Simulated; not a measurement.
What PBE0 and CCSD(T) cost for CH5GaGeO

CH5GaGeO has 9 atoms, and is taken here as neutral and with spin multiplicity 1. A run at the CCSD(T)/def2-SVP level (117 basis functions) needed 15 s, on 2 threads of an Arm Neoverse V2. Every run below took under a minute.

Neighbour distances include: Ga–Ge 2.67 Å, Ge–O 1.82 Å, Ga–O 1.82 Å, Ge–C 1.97 Å. Single points, run with an electronic-structure code. Hardware for each run: 2 threads of an Arm Neoverse V2.

Method   Basis                       Energy (hartree)  Correlation energy (hartree)  HOMO–LUMO gap (eV)  Dipole (D)  Wall time  Notes
PBE0     def2-TZVPD (230 functions)  −4117.62105       –                             6.61                2.35        9.3 s      also forces
MP2      def2-TZVPP (228 functions)  −4115.22381       −0.89866                      –                   –           5.7 s      20 frozen orbitals
CCSD(T)  def2-SVP (117 functions)    −4114.47754       −0.80824                      –                   –           15 s       20 frozen orbitals

No ratio to PBE0/def2-TZVPD is drawn for MP2/def2-TZVPP or CCSD(T)/def2-SVP, since the runs differ in settings.

The CCSD(T)/def2-SVP run was launched with:
    dft run input.yaml --threads 2 --pin off --max-ram 4350MiB --events-out events.jsonl --progress --plain --runs-dir runs

Each time is the wall time of a single run on a shared host, where other jobs can slow it. The program was a development build of December 2026, and later builds may differ in speed. Unless noted, its times include a search for a lower state from other starts. The results hold for the settings shown, and need not be converged.
